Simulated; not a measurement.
# Timings for C3H8BNSi: r²SCAN, CCSD(T) and more

C3H8BNSi (SMILES BC[SiH](C)C#N) has 14 atoms, and is taken here as neutral and with spin multiplicity 1. A run at the CCSD(T)/def2-SVP level (128 basis functions) needed 27 s, on 2 threads of an AMD EPYC 7R43 (Zen 3). Every run below took under a minute.

Neighbour distances include: Si–C 1.87 to 1.89 Å, C–N 1.17 Å, B–C 1.54 Å, Si–H 1.49 Å. Single points, run with an electronic-structure code. Each one ran with 2 threads of an AMD EPYC 7R43 (Zen 3).

| Method | Basis | Energy (hartree) | Correlation energy (hartree) | Wall time | Notes |
| --- | --- | --- | --- | --- | --- |
| MP2 | def2-TZVPP (309 functions) | −487.33515 | −0.91036 | 18 s | 10 frozen orbitals |
| CCSD(T) | def2-SVP (128 functions) | −486.93128 | −0.83434 | 27 s | 10 frozen orbitals |

No cost ratio is given, since the runs differ in settings.

Another geometry was used too. Neighbour distances include: Si–C 1.88 to 1.92 Å, C–N 1.15 Å, B–C 1.55 Å, Si–H 1.47 Å. Single point, computed with an electronic-structure code. Settings: def2-SVP (128 functions); no search from other starts. r²SCAN-D4 took 3.3 s on 2 threads of an AMD EPYC 7R43 (Zen 3). Result: energy −487.82452 hartree, HOMO–LUMO gap 5.80 eV.

The CCSD(T)/def2-SVP run was launched with `dft run input.yaml --threads 2 --pin off --max-ram 5220MiB --events-out events.jsonl --progress --plain --runs-dir runs`.

Each time is the wall time of a single run on a host shared with other jobs, which makes it rough. The program was a development build of December 2026, and later builds may differ in speed. Unless noted, its times include a search for a lower state from other starts. Results belong to these settings; their convergence is not shown here.
